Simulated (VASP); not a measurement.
# Timings for CaHg2Ge2: revPBE and r²SCAN

The system is a crystal of composition CaHg2Ge2. A run at the r²SCAN level (5 atoms, 9×9×5 k mesh) finished in 26 min in VASP, with 1 MPI rank on an AMD EPYC (Zen 5).

Cell: 5 atoms, space group P-3m1, edges of 4.309, 4.309 and 7.294 Å, angles of 90°, 90° and 60°, 23.46 Å³ per atom. Single points with forces and stress, run with VASP 6.6.1. Settings: no spin polarisation. Each run used 1 MPI rank on an AMD EPYC (Zen 5).

| Method | Basis | k mesh | Gap (eV) | Pressure (GPa) | Largest force (eV/Å) | Wall time | Notes |
| --- | --- | --- | --- | --- | --- | --- | --- |
| revPBE | PAW (Ca_sv, Ge_d, Hg), 500 eV | 5×5×3 | none | 7.9 | 1.053 | 1.7 min |  |
| r²SCAN | PAW (Ca_sv, Ge_d, Hg), 550 eV | 9×9×5 | none | 4.6 | 0.809 | 26 min | also fields on a grid |

No ratio is drawn from the two times, since the runs differ in settings. The forces show that the atoms are well away from equilibrium. The time of r²SCAN includes a first step with PBE, which took 5.9 min.

Each step of the r²SCAN run was launched with `mpirun -np 1 vasp_std > vasp.out`.

Times are wall-clock times, each measured once on a shared host, where other jobs can slow it. Results belong to these settings; their convergence is not shown here.
